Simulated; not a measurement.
# C5H10BFO: results and run times by method

C5H10BFO (SMILES CC1COC(BF)C1) has 18 atoms, and is taken here as neutral and with spin multiplicity 1. A run at the CCSD(T)/def2-SVP level (162 basis functions) finished in 61 s, on 4 threads of an Arm Neoverse V2.

Neighbour distances include: C–O 1.41 to 1.42 Å, B–F 1.33 Å, C–C 1.52 to 1.57 Å, B–C 1.56 Å. Single points, run with an electronic-structure code. Each one ran with 4 threads of an Arm Neoverse V2.
- MP2 (def2-TZVPP, 388 functions; 8 frozen orbitals): 11 s; energy −395.77420 hartree, correlation energy −1.42909 hartree
- CCSD(T) (def2-SVP, 162 functions; 8 frozen orbitals): 61 s; energy −395.14271 hartree, correlation energy −1.25217 hartree

No ratio is drawn from the two times, since the runs differ in settings.

Another geometry was used too. Neighbour distances include: C–O 1.42 to 1.43 Å, B–F 1.32 Å, C–C 1.53 to 1.54 Å, B–C 1.59 Å. Single point, run with an electronic-structure code. Settings: def2-SVP (162 functions); no search from other starts. r²SCAN-D4 took 2.2 s on 4 threads of an Arm Neoverse V2. Result: energy −395.98832 hartree.

The CCSD(T)/def2-SVP run was launched with `dft run input.yaml --threads 4 --pin off --max-ram 7830MiB --events-out events.jsonl --progress --plain --runs-dir runs`.

Times are wall-clock times, each measured once on a shared host, where other jobs can slow it. The times of the program are those of a development build of December 2026. Unless noted, its times include a search for a lower state from other starts. Results belong to these settings; their convergence is not shown here.
